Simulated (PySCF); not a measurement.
The cost of calculations on CH7FSeSi2

CH7FSeSi2 (SMILES FC[SiH2][Se][SiH3]) has 12 atoms, and is taken here as neutral and with spin multiplicity 1. An NMR calculation at the PBE0/pcSseg-1 level (158 basis functions) needed 46 s in PySCF, on 1 thread of an Arm Neoverse N1. Every run below took under a minute.

Neighbour distances include: Si–Se 2.27 to 2.31 Å, Si–C 1.92 Å, C–F 1.38 Å, Si–H 1.46 Å. NMR calculation with field gradients and fields on a grid, computed with PySCF 2.14.0 (with in-house routines). Settings: pcSseg-1 (158 functions); density fitting. PBE0 took 46 s on 1 thread of an Arm Neoverse N1. Result: mean C shielding 104.5 ppm, mean H shielding 26.83 ppm, HOMO–LUMO gap 6.56 eV.

Another geometry was used too. Neighbour distances include: Si–Se 2.28 to 2.30 Å, Si–C 1.90 Å, C–F 1.38 Å, Si–H 1.49 Å. TDDFT calculation with polarisability, computed with PySCF 2.14.0 (with in-house routines). Settings: def2-SVPD (188 functions); density fitting; continuum solvent, dimethylsulfoxide. CAM-B3LYP (6 singlets) took 33 s on 1 thread of an Arm Neoverse V2. Result: lowest singlet excitation 5.60 eV, HOMO–LUMO gap 8.84 eV.

Each time is the wall time of a single run on a host shared with other jobs, which makes it rough. The results hold for the settings shown, and need not be converged.
